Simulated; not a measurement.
# What PBE and r²SCAN cost for Zr6RuGe

The system is a crystal of composition Zr6RuGe. A run at the r²SCAN level (8 atoms, 6×6×6 k mesh) finished in 22 s, on 1 thread of an Intel Xeon at 2.7 GHz. Every run below took under a minute.

Cell: 8 atoms, space group Fm-3m, edges of 6.130 Å, angles of 60°, 20.36 Å³ per atom. Single points with forces and stress, computed with an electronic-structure code. Settings: no spin polarisation. Each one ran with 1 thread of an Intel Xeon at 2.7 GHz.
- PBE (plane waves to 420 eV with PAW; 4×4×4 mesh): 5.2 s; no gap, pressure 0.1 GPa
- r²SCAN (plane waves to 500 eV with PAW; 6×6×6 mesh): 22 s; no gap, pressure −0.6 GPa

No ratio is drawn from the two times, since the runs differ in settings.

The r²SCAN run was launched with `dft run input.yaml --threads 1 --pin off --max-ram 2560MiB --backend cpu --events-out ev --progress --plain --runs-dir out`.

Times are wall-clock times, each measured once on a host shared with other jobs, which makes it rough. The times of the program are those of a development build of December 2026. The results hold for the settings shown, and need not be converged.
